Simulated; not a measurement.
What PBE and PBE0 cost for ICl4

ICl4 has 5 atoms, and is taken here with a charge of −1 and with spin multiplicity 3, which need not be its ground state. A run at the PBE0-D4/def2-TZVPD level (243 basis functions) finished in 59 s, on 4 threads of an Arm Neoverse V2.

Neighbour distances: I–Cl 2.57 Å. Single points, computed with an electronic-structure code. Settings: def2-TZVPD (243 functions); unrestricted; no search from other starts; core potential. Each run used 4 threads of an Arm Neoverse V2.

Method     Energy (hartree)  Wall time  Notes
PBE-D4     −2137.87536       15 s       started from an earlier run
r²SCAN-D4  −2138.60727       43 s       started from an earlier run
PBE0-D4    −2138.00881       59 s

No ratio to PBE-D4 is drawn for r²SCAN-D4 or PBE0-D4, because of different settings or a start from an earlier run.

The PBE0-D4 run was launched with:
    dft run in.yaml --threads 4 --pin off --events-out ev --progress --plain --max-ram 3916MiB

Each time is the wall time of a single run on a host shared with other jobs, which makes it rough. The times of the program are those of a development build of December 2026. Results belong to these settings; their convergence is not shown here.
